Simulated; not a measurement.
# Timings for Al6Ge: PBE, CCSD(T) and more

Al6Ge has 7 atoms, and is taken here with a charge of +1 and with spin multiplicity 2. A run at the CCSD(T)/def2-SVP level (140 basis functions) finished in 41 s, on 4 threads of an Arm Neoverse V2, building on an earlier run. Every run below took under five minutes.

Neighbour distances: Al–Ge 2.61 Å, Al–Al 2.60 to 2.86 Å. Single points, computed with an electronic-structure code. Settings: unrestricted; no search from other starts. Each one ran with 4 threads of an Arm Neoverse V2.
- PBE-D4 (def2-TZVP, 270 functions; started from an earlier run): 11 s; energy −3530.35818 hartree
- HF (def2-TZVP, 270 functions; started from an earlier run): 1.7 min; energy −3526.63784 hartree
- PBE0-D4 (def2-TZVP, 270 functions): 45 s; energy −3530.51135 hartree
- CCSD(T) (def2-SVP, 140 functions; 39 frozen orbitals; started from an earlier run): 41 s; energy −3526.51509 hartree, correlation energy −0.66174 hartree

No ratio to PBE-D4/def2-TZVP is drawn for PBE0-D4/def2-TZVP or CCSD(T)/def2-SVP, since the runs differ in settings. ⟨S²⟩ of the unrestricted determinant reaches 2.62, against 0.75 for a pure spin state. The T1 diagnostic reaches 0.086, so coupled cluster is less dependable here than usual.

The CCSD(T)/def2-SVP run was launched with `dft run in.yaml --threads 4 --pin off --events-out ev --progress --plain --max-ram 4787MiB`.

Each time is the wall time of a single run on a shared host, where other jobs can slow it. The program was a development build of December 2026, and later builds may differ in speed. The results hold for the settings shown, and need not be converged.
